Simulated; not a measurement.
# What PBE and HSE06 cost for Hf31TaO64

The system is a supercell of composition Hf31TaO64 with a charge of −1 per cell. A run at the HSE06 level (96 atoms, 1×1×1 k mesh) took 75 s, on one NVIDIA H100 GPU and 4 threads of an AMD EPYC 7R13 (Zen 3), building on an earlier run. Every run below took under five minutes.

Cell: 96 atoms, edges of 10.589, 11.438 and 10.203 Å, angles of 90°, 90° and 62.4°, 11.41 Å³ per atom. Single points with forces, run with an electronic-structure code. Settings: a 1×1×1 k mesh; spin-polarised; total moment held. Each one ran with one NVIDIA H100 GPU and 4 threads of an AMD EPYC 7R13 (Zen 3).

| Method | Basis | Gap (eV) | Largest force (eV/Å) | Net moment (μB) | Wall time | Notes |
| --- | --- | --- | --- | --- | --- | --- |
| PBE | PAW (an earlier set), 420 eV | 0.61 | 0.013 | 2.00 | 3.3 s | started from an earlier run |
| r²SCAN | PAW (an earlier set), 500 eV | 0.88 | 0.390 | 2.00 | 5.7 s |  |
| HSE06 | PAW (an earlier set), 420 eV | 1.56 | 0.639 | 2.00 | 75 s | started from an earlier run; also populations, field gradients and analysis of states |

No ratio to PBE is drawn for r²SCAN or HSE06, since the runs differ in settings. The gap is 0.95 eV wider with HSE06 than with PBE.

Times are wall-clock times, each measured once on a host shared with other jobs, which makes it rough. Other jobs may have used the GPU too. The program was a development build of December 2026, and later builds may differ in speed. With spin, its times can include a search for a lower state. Gaps lie between the cell's highest filled and lowest empty level on the k mesh. Results belong to these settings; their convergence is not shown here.
